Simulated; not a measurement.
# Cu32I33: results and run times by method

The system is a supercell of composition Cu32I33 with a charge of −1 per cell. A run at the HSE06 level (65 atoms, 1×1×1 shifted k mesh) needed 69 s, on one NVIDIA GB200 GPU and 8 threads of an Arm Neoverse V2. Every run below took under five minutes.

Cell: 65 atoms, edges of 11.882 Å, angles of 90°, 25.81 Å³ per atom. Single point with forces, populations and analysis of states, run with an electronic-structure code. Settings: plane waves to 420 eV with PAW; a 1×1×1 shifted k mesh; no spin polarisation; symmetry off. HSE06 took 69 s on one NVIDIA GB200 GPU and 8 threads of an Arm Neoverse V2. Result: gap 3.06 eV, largest force 0.142 eV/Å.

Starting cell: 65 atoms, edges of 11.882 Å, angles of 90°, 25.81 Å³ per atom. Its atoms' positions may differ from those above. Relaxation of the atoms, computed with an electronic-structure code. Further output: populations. Settings: plane waves to 420 eV with PAW; a 1×1×1 shifted k mesh; no spin polarisation; symmetry off. PBEsol took 15 s on one NVIDIA GB200 GPU and 8 threads of an Arm Neoverse V2. Result: gap 1.72 eV.

The HSE06 run was launched with `dft run in.yaml --threads 8 --pin off --max-ram 118750MiB --runs-dir r --events-out ev --progress --plain --backend cuda --devices 0, --max-vram 170GiB`.

Each time is the wall time of a single run on a shared host, where other jobs can slow it. Other jobs may have used the GPU too. The program was a development build of December 2026, and later builds may differ in speed. Gaps lie between the cell's highest filled and lowest empty level on the k mesh. Results belong to these settings; their convergence is not shown here.
